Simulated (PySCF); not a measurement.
# The cost of calculations on C6H10O2

C6H10O2 (SMILES CCCC(=O)C(C)=O) has 18 atoms, and is taken here as neutral and with spin multiplicity 1. An NMR calculation at the PBE0/pcSseg-1 level (186 basis functions) needed 27 s in PySCF, on 1 thread of an Arm Neoverse V1. Every run below took under a minute.

Neighbour distances: C–O 1.21 Å, C–C 1.50 to 1.54 Å, C–H 1.09 Å. NMR calculations with field gradients and a triplet excitation, computed with PySCF 2.14.0 (with in-house routines). Settings: density fitting. Hardware for each run: 1 thread of an Arm Neoverse V1.

| Method | Basis | Mean C shielding (ppm) | Mean H shielding (ppm) | HOMO–LUMO gap (eV) | Wall time |
| --- | --- | --- | --- | --- | --- |
| PBE | MINI (50 functions) | 155.5 | 28.34 | 1.81 | 7.4 s |
| PBE0 | pcSseg-1 (186 functions) | 100.7 | 29.80 | 4.75 | 27 s |

No ratio is drawn from the two times, since the runs differ in settings.

Each time is the wall time of a single run on a host shared with other jobs, which makes it rough. Results belong to these settings; their convergence is not shown here.
